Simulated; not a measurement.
Timings for C2H3Ge: r²SCAN, CCSD(T) and more

C2H3Ge (SMILES [CH2+][CH]=[Ge]) has 6 atoms, and is taken here with a charge of +1 and with spin multiplicity 1. A run at the CCSD(T)/def2-TZVPP level (152 basis functions) needed 80 s, on 1 thread of an Arm Neoverse N1. Every run below took under five minutes.

Neighbour distances: Ge–C 1.92 Å, C–C 1.37 Å, C–H 1.10 to 1.12 Å. Single points, run with an electronic-structure code. Each run used 1 thread of an Arm Neoverse N1.

Method   Basis                       Energy (hartree)  Correlation energy (hartree)  HOMO–LUMO gap (eV)  Wall time  Notes
PBE0     def2-TZVPD (155 functions)  −2154.34575       –                             5.07                9.3 s      also forces
CCSD(T)  def2-TZVPP (152 functions)  −2153.13246       −0.56286                      –                   80 s       11 frozen orbitals

No cost ratio is given, since the runs differ in settings.

Another geometry was used too. Neighbour distances: Ge–C 1.95 Å, C–C 1.35 Å, C–H 1.08 to 1.10 Å. Single point, run with an electronic-structure code. Settings: def2-SVP (75 functions); no search from other starts. r²SCAN-D4 took 2.7 s on 1 thread of an Arm Neoverse N1. Result: energy −2154.29411 hartree.

The CCSD(T)/def2-TZVPP run was launched with:
    dft run input.yaml --threads 1 --pin off --max-ram 2610MiB --events-out events.jsonl --progress --plain --runs-dir runs

Each time is the wall time of a single run on a shared host, where other jobs can slow it. The times of the program are those of a development build of December 2026. Unless noted, its times include a search for a lower state from other starts. Results belong to these settings; their convergence is not shown here.
